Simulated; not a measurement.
# What PBE and HSE06 cost for LiGa35N36H

The system is a supercell of composition LiGa35N36H with a charge of +1 per cell. A run at the HSE06 level (73 atoms, 1×1×1 shifted k mesh) took 2.2 min, on one NVIDIA H100 GPU and 4 threads of an AMD EPYC 7R13 (Zen 3), building on an earlier run. Every run below took under five minutes.

Cell: 73 atoms, edges of 9.656, 9.656 and 10.487 Å, angles of 90°, 90° and 120°, 11.60 Å³ per atom. Single points with forces, computed with an electronic-structure code. Settings: spin-polarised; total moment held. Hardware for each run: one NVIDIA H100 GPU and 4 threads of an AMD EPYC 7R13 (Zen 3).

| Method | Basis | k mesh | Gap (eV) | Largest force (eV/Å) | Net moment (μB) | Wall time | Notes |
| --- | --- | --- | --- | --- | --- | --- | --- |
| PBE | PAW (an earlier set), 420 eV | 2×2×2 shifted | 0.03 | 0.142 | 2.00 | 46 s | started from an earlier run; also populations, field gradients and analysis of states |
| r²SCAN | PAW (an earlier set), 500 eV | 2×2×2 shifted | 0.06 | 0.428 | 2.00 | 23 s |  |
| HSE06 | PAW (an earlier set), 420 eV | 1×1×1 shifted | 0.92 | 0.691 | 2.00 | 2.2 min | started from an earlier run; also populations, field gradients and analysis of states |

No ratio to PBE is drawn for r²SCAN or HSE06, since the runs differ in settings. At one k point in this cell, the results of HSE06 may be off.

Each time is the wall time of a single run on a shared host, where other jobs can slow it. Other jobs may have used the GPU too. The program was a development build of December 2026, and later builds may differ in speed. With spin, its times can include a search for a lower state. Gaps lie between the cell's highest filled and lowest empty level on the k mesh. The 1×1×1 mesh is coarse, and a denser one would cost more. The results hold for the settings shown, and need not be converged.
